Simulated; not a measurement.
# Timings for CH3BeF: PBE, CCSD(T) and more

CH3BeF has 6 atoms, and is taken here with a charge of −1 and with spin multiplicity 2. A run at the CCSD(T)/def2-TZVPD level (126 basis functions) took 23 s, on 4 threads of an Arm Neoverse V1, building on an earlier run.

Neighbour distances: Be–F 1.38 Å, Be–C 1.68 Å, C–H 1.09 Å. Single points, computed with an electronic-structure code. Settings: def2-TZVPD (126 functions); unrestricted. Each run used 4 threads of an Arm Neoverse V1.

| Method | Energy (hartree) | Correlation energy (hartree) | Wall time | Notes |
| --- | --- | --- | --- | --- |
| PBE-D4 | −154.44073 | – | 1.2 s | no search from other starts; started from an earlier run |
| r²SCAN-D4 | −154.54349 | – | 4.1 s | no search from other starts; started from an earlier run |
| PBE0-D4 | −154.45039 | – | 2.8 s |  |
| CCSD(T) | −154.34783 | −0.55070 | 23 s | 2 frozen orbitals; no search from other starts; started from an earlier run |

No ratio to PBE-D4 is drawn for r²SCAN-D4, PBE0-D4 or CCSD(T), because of different settings or a start from an earlier run. The highest filled level lies above zero in at least one run, where the extra charge is then held only by the finite basis.

The CCSD(T) run was launched with `dft run in.yaml --threads 4 --pin off --events-out ev --progress --plain --max-ram 3916MiB`.

Times are wall-clock times, each measured once on a shared host, where other jobs can slow it. The program was a development build of December 2026, and later builds may differ in speed. Unless noted, its times include a search for a lower state from other starts. Results belong to these settings; their convergence is not shown here.
